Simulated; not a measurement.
Timings for AlN2H6Cl: PBE and B3LYP

AlN2H6Cl has 10 atoms, and is taken here as neutral and with spin multiplicity 1. A geometry optimisation at the B3LYP/6-31G* level (80 basis functions) took 50 s, on 1 thread of an AMD EPYC 7R43 (Zen 3).

Neighbour distances at the start: Al–N 1.78 to 1.88 Å, Cl–H 1.34 Å, Al–H 1.58 Å, N–H 1.01 to 1.02 Å. No bond of normal length joins AlN2H5 and HCl, which come within 2.25 Å. Geometry optimisation, run with an electronic-structure code. Settings: 6-31G* (80 functions). B3LYP took 50 s on 1 thread of an AMD EPYC 7R43 (Zen 3). Result: energy −815.81526 hartree, dipole 4.88 D.

Neighbour distances at the start: Al–N 1.79 Å, Cl–H 1.32 Å, Al–H 1.55 Å, N–H 1.02 Å. No bond of normal length joins AlN2H5 and HCl, which come within 1.92 Å. Geometry optimisation, computed with an electronic-structure code. Settings: 6-31G* (80 functions). PBE took 24 s on 2 threads of an Arm Neoverse V1. Result: energy −815.28875 hartree, dipole 4.06 D.

The B3LYP run was launched with:
    dft run input.yaml --threads 1 --pin off --max-ram 2048MiB --backend cpu --events-out ev --progress --plain --runs-dir out

Each time is the wall time of a single run on a shared host, where other jobs can slow it. The times of the program are those of a development build of December 2026. Unless noted, its times include a search for a lower state from other starts. The results hold for the settings shown, and need not be converged.
